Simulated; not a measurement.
What ωB97X-V and PBE-QIDH cost for C6H12CuN2O4

C6H12CuN2O4 has 25 atoms, and is taken here as neutral and with spin multiplicity 4, which need not be its ground state. A run at the PBE-QIDH/6-31G level (159 basis functions) needed 3.5 s, on one NVIDIA H100 GPU and 2 threads of an AMD EPYC 7R13 (Zen 3). Every run below took under a minute.

Neighbour distances include: Cu–O 2.04 Å, Cu–N 2.32 Å, C–O 1.27 Å, C–C 1.41 Å. Single point with forces, computed with an electronic-structure code. Settings: def2-SVP (259 functions); unrestricted; no search from other starts. ωB97X-V took 11 s on one NVIDIA H100 GPU and 2 threads of an AMD EPYC 7R13 (Zen 3). Result: energy −2285.65075 hartree, dipole 0.44 D.

Another geometry was used too. Neighbour distances include: Cu–O 2.00 to 2.09 Å, Cu–N 2.32 to 2.33 Å, C–O 1.24 to 1.33 Å, C–C 1.34 to 1.45 Å. The geometry need not be a minimum. Single point, run with an electronic-structure code. Settings: 6-31G (159 functions); unrestricted; no search from other starts. PBE-QIDH (17 frozen orbitals) took 3.5 s on one NVIDIA H100 GPU and 2 threads of an AMD EPYC 7R13 (Zen 3). Result: energy −2284.42264 hartree.

The PBE-QIDH/6-31G run was launched with:
    dft run in.yaml --threads 2 --pin off --events-out ev --progress --plain --max-ram 32768MiB --backend cuda --devices 0, --max-vram 18GiB

Each time is the wall time of a single run on a shared host, where other jobs can slow it. Other jobs may have used the GPU too. The times of the program are those of a development build of December 2026. The results hold for the settings shown, and need not be converged.
